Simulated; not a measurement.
# C2H3AlO at 8 levels of theory: results, times and hardware

C2H3AlO has 7 atoms, and is taken here with a charge of +1 and with spin multiplicity 2. A run at the CCSD(T)/def2-TZVPP level (177 basis functions) needed 3.8 min, on 2 threads of an Intel Xeon Platinum 8259CL (Cascade Lake). Every run below took under five minutes.

Neighbour distances include: Al–O 1.69 Å, Al–C 1.91 Å, C–C 1.21 Å, Al–H 1.57 Å. Single points, run with an electronic-structure code. Settings: unrestricted. Each one ran with 2 threads of an Intel Xeon Platinum 8259CL (Cascade Lake).

| Method | Basis | Energy (hartree) | Correlation energy (hartree) | Wall time | Notes |
| --- | --- | --- | --- | --- | --- |
| PBE-D4 | def2-TZVPP (177 functions) | −395.04067 | – | 45 s |  |
| r²SCAN-D4 | def2-TZVPP (177 functions) | −395.24638 | – | 42 s |  |
| B3LYP-D4 | def2-TZVPP (177 functions) | −395.38646 | – | 36 s |  |
| PBE0-D4 | def2-TZVPP (177 functions) | −395.05533 | – | 30 s |  |
| ωB97M-V | def2-TZVPP (177 functions) | −395.27714 | – | 65 s |  |
| B2PLYP | def2-TZVPP (177 functions) | −395.11594 | – | 55 s | 8 frozen orbitals |
| MP2 | def2-QZVPP (331 functions) | −394.60781 | −0.59311 | 4.2 min | 8 frozen orbitals |
| CCSD(T) | def2-TZVPP (177 functions) | −394.60690 | −0.60648 | 3.8 min | 8 frozen orbitals |

No ratio to PBE-D4/def2-TZVPP is drawn for the higher levels, because of different settings or searches for a lower state.

The CCSD(T)/def2-TZVPP run was launched with `dft run in.yaml --threads 2 --pin off --events-out ev --progress --plain --max-ram 4352MiB`.

Times are wall-clock times, each measured once on a shared host, where other jobs can slow it. The times of the program are those of a development build of December 2026. Unless noted, its times include a search for a lower state from other starts. The results hold for the settings shown, and need not be converged.
